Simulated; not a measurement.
# Si12O23 at 3 levels of theory: results, times and hardware

The system is a supercell of composition Si12O23 with a charge of −1 per cell. A run at the HSE06 level (35 atoms, 1×1×1 shifted k mesh) took 29 s, on one NVIDIA H100 GPU and 2 threads of an AMD EPYC 7R13 (Zen 3), building on an earlier run.

Cell: 35 atoms, edges of 7.454, 7.454 and 10.042 Å, angles of 70.3°, 70.3° and 71.4°, 13.75 Å³ per atom. Single points with forces, computed with an electronic-structure code. Settings: a 1×1×1 shifted k mesh; spin-polarised; total moment held. Hardware for each run: one NVIDIA H100 GPU and 2 threads of an AMD EPYC 7R13 (Zen 3).

| Method | Basis | Gap (eV) | Largest force (eV/Å) | Net moment (μB) | Wall time | Notes |
| --- | --- | --- | --- | --- | --- | --- |
| PBE | PAW (an earlier set), 550 eV | 1.05 | 0.035 | 1.00 | 8.8 s |  |
| r²SCAN | PAW (an earlier set), 500 eV | 1.55 | 0.408 | 1.00 | 12 s |  |
| HSE06 | PAW (an earlier set), 420 eV | 2.14 | 0.520 | 1.00 | 29 s | started from an earlier run; also populations, field gradients and analysis of states |

No ratio to PBE is drawn for r²SCAN or HSE06, since the runs differ in settings.

Each time is the wall time of a single run on a host shared with other jobs, which makes it rough. Other jobs may have used the GPU too. The program was a development build of December 2026, and later builds may differ in speed. With spin, its times can include a search for a lower state. Gaps lie between the cell's highest filled and lowest empty level on the k mesh. The 1×1×1 mesh is coarse, and a denser one would cost more. The results hold for the settings shown, and need not be converged.
